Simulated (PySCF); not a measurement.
CH3F3O3Sn: results and run times by method

CH3F3O3Sn has 11 atoms, and is taken here as neutral and with spin multiplicity 1. A run at the CCSD(T)/def2-SVP level (139 basis functions) needed 8.3 min in PySCF, on 2 threads of an AMD EPYC 7R43 (Zen 3). Every run below took under ten minutes.

Neighbour distances: Sn–O 1.95 Å, Sn–C 2.20 Å, C–F 1.34 Å, O–H 0.96 Å. Single points, computed with PySCF 2.14.0. Settings: density fitting; core potential. Hardware for each run: 2 threads of an AMD EPYC 7R43 (Zen 3).

Method     Basis                       Energy (hartree)  Correlation energy (hartree)  HOMO–LUMO gap (eV)  Dipole (D)  Wall time  Notes
PBE-D4     def2-TZVPP (309 functions)  −779.17759        –                             4.74                2.06        48 s
SVWN5      def2-TZVPP (309 functions)  −775.57983        –                             4.65                2.13        41 s
r²SCAN-D4  def2-TZVPP (309 functions)  −779.56368        –                             5.35                2.17        79 s
B3LYP-D4   def2-TZVPP (309 functions)  −779.80865        –                             6.67                2.32        32 s
PBE0-D4    def2-TZVPP (309 functions)  −779.17233        –                             7.28                2.29        32 s
ωB97M-V    def2-TZVPP (309 functions)  −779.53901        –                             11.51               2.37        3.0 min
B2PLYP     def2-TZVPP (309 functions)  −779.18887        –                             –                   –           39 s       11 frozen orbitals
MP2        def2-TZVPP (309 functions)  −778.11969        −1.94765                      –                   –           16 s       11 frozen orbitals
CCSD(T)    def2-SVP (139 functions)    −776.84286        −1.41059                      –                   –           8.3 min    11 frozen orbitals

At the same numerical settings on the same kind of machine, r²SCAN-D4/def2-TZVPP took about 1.9 times as long as SVWN5/def2-TZVPP, and MP2/def2-TZVPP about 0.39 times. A ratio under one can come from fewer iterations or a quieter host. No ratio to SVWN5/def2-TZVPP is drawn for the other higher levels, because of different settings or possibly different loads on the hosts.

The CCSD(T)/def2-SVP run was launched with:
    python input.py

Each time is the wall time of a single run on a shared host, where other jobs can slow it. The results hold for the settings shown, and need not be converged.
